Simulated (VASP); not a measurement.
# Timings for Cr2AsSe: PBE, r²SCAN and more

The system is a crystal of composition Cr2AsSe. A run at the r²SCAN level (4 atoms, 12×12×6 k mesh) took 16 min in VASP, with 1 MPI rank on an AMD EPYC (Zen 5).

Cell: 4 atoms, space group P-6m2, edges of 3.766, 3.766 and 6.234 Å, angles of 90°, 90° and 120°, 19.15 Å³ per atom. Single points with forces, stress and populations, computed with VASP 6.6.1. Settings: spin-polarised.
- PBE (plane waves to 500 eV with PAW (As, Cr_pv, Se); 12×12×8 mesh): 3.7 min with 1 MPI rank on an Intel Xeon; no gap, pressure −5.2 GPa, largest force 0.215 eV/Å, net moment 6.93 μB
- PBEsol (plane waves to 500 eV with PAW (As, Cr_pv, Se); 12×12×8 mesh): 4.2 min with 1 MPI rank on an Intel Xeon; no gap, pressure −9.3 GPa, largest force 0.247 eV/Å, net moment 6.91 μB
- r²SCAN (plane waves to 550 eV with PAW (As, Cr_pv, Se); 12×12×6 mesh): 16 min with 1 MPI rank on an AMD EPYC (Zen 5); no gap, pressure −5.0 GPa, largest force 0.190 eV/Å, net moment 7.00 μB

No ratio to PBE is drawn for r²SCAN, since the runs differ in hardware and settings. The time of r²SCAN includes a first step with PBE, which took 3.7 min.

Each step of the r²SCAN run was launched with `mpirun -np 1 vasp_std > vasp.out`.

Times are wall-clock times, each measured once on a host shared with other jobs, which makes it rough. The results hold for the settings shown, and need not be converged.
